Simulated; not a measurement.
# How long does CCSD(T) take for C3H4MgO3?

C3H4MgO3 (SMILES [OH][Mg-]1[O]C=CC=[O+]1) has 11 atoms, and is taken here as neutral and with spin multiplicity 1. A run at the CCSD(T)/def2-TZVPP level (274 basis functions) took 9.5 min, on 4 threads of an Arm Neoverse V1. Every run below took under ten minutes.

Neighbour distances include: Mg–O 1.78 to 1.94 Å, C–O 1.26 Å, C–C 1.39 Å, O–H 0.95 Å. Single points, computed with an electronic-structure code. Each one ran with 4 threads of an Arm Neoverse V1.

| Method | Basis | Energy (hartree) | Correlation energy (hartree) | HOMO–LUMO gap (eV) | Dipole (D) | Wall time | Notes |
| --- | --- | --- | --- | --- | --- | --- | --- |
| LDA | def2-TZVPP (274 functions) | −539.12487 | – | 2.82 | – | 1.8 s |  |
| BLYP-D4 | def2-TZVPP (274 functions) | −542.69571 | – | 2.92 | – | 2.9 s |  |
| B97M-V | def2-TZVPP (274 functions) | −542.63271 | – | 3.46 | – | 14 s |  |
| r²SCAN-D4 | def2-TZVPP (274 functions) | −542.54464 | – | 3.31 | 3.49 | 6.5 s | also forces |
| HSE06-D4 | def2-TZVPP (274 functions) | −542.23788 | – | 4.55 | – | 4.6 s |  |
| PBE0-D4 | def2-TZVPP (274 functions) | −542.26024 | – | 5.33 | – | 4.0 s |  |
| r²SCANh-D4 | def2-TZVPP (274 functions) | −542.52024 | – | 4.25 | – | 7.0 s |  |
| PBE-QIDH | def2-TZVPP (274 functions) | −542.16738 | – | – | – | 8.0 s | 7 frozen orbitals |
| MP2 | def2-QZVPP (525 functions) | −541.92494 | −1.50063 | – | – | 33 s | 7 frozen orbitals |
| RPA@PBE | def2-TZVPP (274 functions) | −542.42769 | −2.10813 | – | – | 11 s | 7 frozen orbitals |
| CCSD(T) | def2-TZVPP (274 functions) | −541.84140 | −1.44326 | – | – | 9.5 min | 7 frozen orbitals |

With matching settings and hardware, PBE-QIDH/def2-TZVPP took about 4.6 times as long as LDA/def2-TZVPP, RPA@PBE/def2-TZVPP about 6.3 times and CCSD(T)/def2-TZVPP about 330 times. No ratio to LDA/def2-TZVPP is drawn for r²SCAN-D4/def2-TZVPP or MP2/def2-QZVPP, since the runs differ in settings.

The CCSD(T)/def2-TZVPP run was launched with `dft run in.yaml --threads 4 --pin off --events-out ev --progress --plain --max-ram 11315MiB`.

Each time is the wall time of a single run on a shared host, where other jobs can slow it. The program was a development build of December 2026, and later builds may differ in speed. Unless noted, its times include a search for a lower state from other starts. Results belong to these settings; their convergence is not shown here.
